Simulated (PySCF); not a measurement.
C11H14 at 3 levels of theory: results, times and hardware

C11H14 (SMILES c1ccc(C2CCCC2)cc1) has 25 atoms, and is taken here as neutral and with spin multiplicity 1. An NMR calculation at the PBE0/pcSseg-1 level (257 basis functions) finished in 2.9 min in PySCF, on 1 thread of an Intel Xeon at 2.5 GHz. Every run below took under five minutes.

Neighbour distances: C–C 1.39 to 1.56 Å, C–H 1.09 to 1.10 Å. NMR calculations, computed with PySCF 2.14.0 (with in-house routines). Settings: pcSseg-1 (257 functions); density fitting; continuum solvent, chloroform. Each one ran with 1 thread of an Intel Xeon at 2.5 GHz.

Method   Mean C shielding (ppm)  Mean H shielding (ppm)  HOMO–LUMO gap (eV)  Wall time
PBE0     92.1                    27.38                   6.71                2.9 min
WP04     79.7                    27.86                   5.77                3.0 min
ωB97X-D  91.8                    27.51                   10.19               3.9 min

Times are wall-clock times, each measured once on a shared host, where other jobs can slow it. The results hold for the settings shown, and need not be converged.
